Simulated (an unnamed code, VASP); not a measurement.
# How long does r²SCAN take for Cs2RbIrF6?

The system is a crystal of composition Cs2RbIrF6. A run at the r²SCAN level (10 atoms, 6×6×6 k mesh) took 75 s in the unnamed code, on 2 threads of an Arm Neoverse N1.

Cell: 10 atoms, space group Fm-3m, edges of 6.682 Å, angles of 60°, 21.09 Å³ per atom. Single point with forces and stress, run with VASP 6.6.1. Settings: plane waves to 520 eV with PAW (Cs_sv, F, Ir, Rb_sv); a 4×4×4 k mesh; no spin polarisation; PBEsol. Result: gap 2.19 eV, pressure −2.8 GPa, largest force 0.321 eV/Å.

The cell is the same as above. Single point with forces, stress, Bader charges and fields on a grid, computed with the unnamed code. Settings: plane waves to 500 eV with PAW; a 6×6×6 k mesh; no spin polarisation. r²SCAN took 75 s on 2 threads of an Arm Neoverse N1. Result: gap 2.93 eV, pressure −2.5 GPa, largest force 0.365 eV/Å.

The r²SCAN run was launched with `dft run input.yaml --threads 2 --pin off --max-ram 4096MiB --backend cpu --events-out ev --progress --plain --runs-dir out`.

Each time is the wall time of a single run on a shared host, where other jobs can slow it. The unnamed code was a development build of December 2026, and later builds may differ in speed. Gaps are read on the k mesh, which can miss the band edges. Results belong to these settings; their convergence is not shown here.
